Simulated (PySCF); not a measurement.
[The picture that belongs here is missing.]

This is the computed harmonic infrared spectrum of triplet PtSCl2, Lorentzian lines of 8 cm⁻¹ full width. Method: UPBE in PySCF with Pt def2-SVP with ECP60, S def2-SVP, Cl def2-SVP; scalar-relativistic core potentials, no spin–orbit coupling; density-fitted integrals.

**Question.** Which bands make it up, and how are they assigned?

**Answer.** In C2v symmetry, counting bands above 1 % of the strongest: 354 cm⁻¹ (a1, stretch, 2.9 km/mol); 366 cm⁻¹ (b2, stretch, 51 km/mol). Bands closer than the line width merge.

A mode under 25 cm⁻¹ is close to the numerical noise. Other spin states or occupations of the open shell can lie lower. With an element this heavy the missing spin–orbit coupling can shift these numbers.

Cost: the PySCF run behind this (4 atoms in its input) took 31 s of wall time on 4 threads (processor not recorded).
